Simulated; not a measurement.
What PBEsol and HSE06 cost for HfGa47O72

The system is a supercell of composition HfGa47O72 with a charge of +1 per cell. A run at the HSE06 level (120 atoms, 1×1×1 shifted k mesh) finished in 56 s, on one NVIDIA GB200 GPU and 8 threads of an Arm Neoverse V2.

Cell: 120 atoms, edges of 12.277, 9.142 and 11.621 Å, angles of 90°, 103.7° and 90°, 10.56 Å³ per atom. Single point with forces, populations and analysis of states, computed with an electronic-structure code. Settings: plane waves to 420 eV with PAW; a 1×1×1 shifted k mesh; no spin polarisation; symmetry off. HSE06 took 56 s on one NVIDIA GB200 GPU and 8 threads of an Arm Neoverse V2. Result: gap 5.08 eV, largest force 0.188 eV/Å.

Starting cell: 120 atoms, edges of 12.277, 9.142 and 11.621 Å, angles of 90°, 103.7° and 90°, 10.56 Å³ per atom. Its atoms' positions may differ from those above. Relaxation of the atoms, run with an electronic-structure code. Further output: populations and fields on a grid. Settings: plane waves to 420 eV with PAW; a 1×1×1 shifted k mesh; no spin polarisation; symmetry off. PBEsol took 15 s on one NVIDIA H100 GPU and 4 threads of an AMD EPYC 7R13 (Zen 3). Result: gap 3.22 eV.

The HSE06 run was launched with:
    dft run in.yaml --threads 8 --pin off --max-ram 118750MiB --runs-dir r --events-out ev --progress --plain --backend cuda --devices 0, --max-vram 170GiB

Each time is the wall time of a single run on a shared host, where other jobs can slow it. Other jobs may have used the GPU too. The times of the program are those of a development build of December 2026. Gaps lie between the cell's highest filled and lowest empty level on the k mesh. Results belong to these settings; their convergence is not shown here.
